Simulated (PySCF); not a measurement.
ZrNH3Cl4 at 9 levels of theory: results, times and hardware

ZrNH3Cl4 has 9 atoms, and is taken here as neutral and with spin multiplicity 1. A run at the CCSD(T)/def2-SVP level (132 basis functions) needed 2.8 min in PySCF, on 2 threads of an Intel Xeon 6975P-C (Granite Rapids). Every run below took under five minutes.

Neighbour distances: Zr–Cl 2.34 to 2.35 Å, Zr–N 2.43 Å, N–H 1.01 Å. Single points, run with PySCF 2.14.0. Settings: density fitting; core potential. Each run used 2 threads of an Intel Xeon 6975P-C (Granite Rapids).

Method     Basis                       Energy (hartree)  Correlation energy (hartree)  HOMO–LUMO gap (eV)  Dipole (D)  Wall time  Notes
PBE-D4     def2-TZVPP (297 functions)  −1944.06393       –                             4.55                5.26        24 s
SVWN5      def2-TZVPP (297 functions)  −1938.37461       –                             4.48                5.30        17 s
r²SCAN-D4  def2-TZVPP (297 functions)  −1944.74513       –                             5.02                5.42        37 s
B3LYP-D4   def2-TZVPP (297 functions)  −1944.95684       –                             6.21                5.39        23 s
PBE0-D4    def2-TZVPP (297 functions)  −1944.18888       –                             6.69                5.44        23 s
ωB97M-V    def2-TZVPP (297 functions)  −1944.66445       –                             10.97               5.48        86 s
PBE-QIDH   def2-TZVPP (297 functions)  −1943.78797       –                             –                   –           20 s       21 frozen orbitals
MP2        def2-TZVPP (297 functions)  −1942.51913       −1.33959                      –                   –           7.8 s      21 frozen orbitals
CCSD(T)    def2-SVP (132 functions)    −1941.51904       −1.04230                      –                   –           2.8 min    21 frozen orbitals

On like hardware and at like settings, ωB97M-V/def2-TZVPP took about 3.6 times as long as PBE-D4/def2-TZVPP, PBE-QIDH/def2-TZVPP about 0.85 times and MP2/def2-TZVPP about 0.33 times. A ratio under one can come from fewer iterations or a quieter host. No ratio to PBE-D4/def2-TZVPP is drawn for CCSD(T)/def2-SVP, since the runs differ in settings.

The CCSD(T)/def2-SVP run was launched with:
    python input.py

Times are wall-clock times, each measured once on a shared host, where other jobs can slow it. The results hold for the settings shown, and need not be converged.
